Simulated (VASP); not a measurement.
How long does HSE06 take for CoAl?

The system is a crystal of composition CoAl. A run at the HSE06 level (2 atoms, 4×4×4 k mesh) took 4.3 min in VASP, with 1 MPI rank on an Intel Xeon Platinum 8259CL (Cascade Lake). Every run below took under five minutes.

Starting cell: 2 atoms, space group Pm-3m, edges of 2.820 Å, angles of 90°, 11.21 Å³ per atom. Relaxations of cell and atoms, computed with VASP 6.6.1. Settings: plane waves to 600 eV with PAW (Al, Co); a 14×14×14 k mesh; no spin polarisation.

Method  Relaxed volume (Å³/atom)  Gap (eV)  Wall time  Hardware
LDA     10.92                     none      54 s       1 MPI rank, Intel Xeon Platinum 8481C (Sapphire Rapids)
PBE     11.59                     none      51 s       1 MPI rank, Intel Xeon Platinum 8481C (Sapphire Rapids)
r²SCAN  11.23                     none      65 s       1 MPI rank, Intel Xeon 6975P-C (Granite Rapids)

No ratio to PBE is drawn for r²SCAN, since the runs differ in hardware and settings. The cell relaxes to 11.23 Å³ per atom with r²SCAN, against 11.59 with PBE.

Another cell: 2 atoms, space group Pm-3m, edges of 2.802 Å, angles of 90°, 11.00 Å³ per atom. Single point with fields on a grid, computed with VASP 6.6.1. Settings: plane waves to 520 eV with PAW (Al, Co); a 4×4×4 k mesh; no spin polarisation. HSE06 took 4.3 min with 1 MPI rank on an Intel Xeon Platinum 8259CL (Cascade Lake). Result: no gap, pressure 3.6 GPa.

The time of HSE06 includes a first step with PBE, which took 9.3 s.

Each step of the HSE06 run was launched with:
    mpirun -np 1 vasp_std > vasp.out

Each time is the wall time of a single run on a host shared with other jobs, which makes it rough. The 4×4×4 mesh is coarse, and a denser one would cost more. Results belong to these settings; their convergence is not shown here.
